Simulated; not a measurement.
# How long does CCSD(T) take for CH7N3?

CH7N3 (SMILES NC(N)N) has 11 atoms, and is taken here as neutral and with spin multiplicity 1. A run at the CCSD(T)/def2-TZVPP level (222 basis functions) finished in 94 s, on 2 threads of an AMD EPYC 7B13 (Zen 3). Every run below took under five minutes.

Neighbour distances: C–N 1.45 Å, N–H 1.01 to 1.02 Å, C–H 1.10 Å. Single points, computed with an electronic-structure code. Each one ran with 2 threads of an AMD EPYC 7B13 (Zen 3).

| Method | Basis | Energy (hartree) | Correlation energy (hartree) | HOMO–LUMO gap (eV) | Dipole (D) | Wall time | Notes |
| --- | --- | --- | --- | --- | --- | --- | --- |
| BLYP-D4 | def2-TZVPP (222 functions) | −206.59045 | – | 5.25 | – | 2.1 s |  |
| revPBE-D4 | def2-TZVPP (222 functions) | −206.61647 | – | 5.42 | – | 2.1 s |  |
| B97M-V | def2-TZVPP (222 functions) | −206.62735 | – | 6.11 | – | 7.5 s |  |
| r²SCAN-D4 | def2-TZVPP (222 functions) | −206.54060 | – | 6.44 | 1.61 | 4.4 s | also forces |
| HSE06-D4 | def2-TZVPP (222 functions) | −206.41320 | – | 6.95 | – | 2.6 s |  |
| PBE0-D4 | def2-TZVPP (222 functions) | −206.42468 | – | 7.72 | – | 2.6 s |  |
| r²SCAN0-D4 | def2-TZVPP (222 functions) | −206.51595 | – | 8.44 | – | 4.1 s |  |
| B2PLYP | def2-TZVPP (222 functions) | −206.48833 | – | – | – | 5.0 s | 4 frozen orbitals |
| MP2 | def2-QZVPP (438 functions) | −206.25963 | −0.87944 | – | – | 23 s | 4 frozen orbitals |
| RPA@PBE | def2-TZVPP (222 functions) | −206.64424 | −1.31399 | – | – | 5.5 s | 4 frozen orbitals |
| CCSD(T) | def2-TZVPP (222 functions) | −206.25473 | −0.88480 | – | – | 94 s | 4 frozen orbitals |

With matching settings and hardware, B2PLYP/def2-TZVPP took about 2.4 times as long as BLYP-D4/def2-TZVPP, RPA@PBE/def2-TZVPP about 2.7 times and CCSD(T)/def2-TZVPP about 46 times. No ratio to BLYP-D4/def2-TZVPP is drawn for r²SCAN-D4/def2-TZVPP or MP2/def2-QZVPP, since the runs differ in settings.

The CCSD(T)/def2-TZVPP run was launched with `dft run in.yaml --threads 2 --pin off --events-out ev --progress --plain --max-ram 4352MiB`.

Times are wall-clock times, each measured once on a shared host, where other jobs can slow it. The times of the program are those of a development build of December 2026. Unless noted, its times include a search for a lower state from other starts. The results hold for the settings shown, and need not be converged.
